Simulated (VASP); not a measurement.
# How long does r²SCAN take for Hg12Te11I?

The system is a supercell of composition Hg12Te11I with a charge of +1 per cell. A run at the r²SCAN level (24 atoms, 3×3×2 k mesh) needed 4.2 min in VASP, on one NVIDIA H100 GPU and 4 MPI ranks on an AMD EPYC 7R13 (Zen 3). Every run below took under five minutes.

Cell: 24 atoms, edges of 9.326, 9.326 and 10.408 Å, angles of 90°, 90° and 120°, 32.66 Å³ per atom. Single points with forces and stress, computed with VASP 6.6.1. Settings: a 3×3×2 k mesh; no spin polarisation.
- PBE (plane waves to 520 eV with PAW (Hg, I, Te)): 95 s on one NVIDIA H100 GPU and 1 MPI rank on an Intel Xeon Platinum 8481C (Sapphire Rapids); largest force 0.032 eV/Å
- r²SCAN (plane waves to 440 eV with PAW (Hg, I, Te); also field gradients): 4.2 min on one NVIDIA H100 GPU and 4 MPI ranks on an AMD EPYC 7R13 (Zen 3); largest force 0.150 eV/Å

No ratio is drawn from the two times, since the runs differ in hardware and settings. The time of r²SCAN includes a first step with PBE, which took 2.0 min. A busy host probably lengthened the run of r²SCAN.

Each step of the r²SCAN run was launched with `mpirun -np 4 vasp_std > vasp.out`.

Times are wall-clock times, each measured once on a host shared with other jobs, which makes it rough. Other jobs may have used the GPU too. The results hold for the settings shown, and need not be converged.
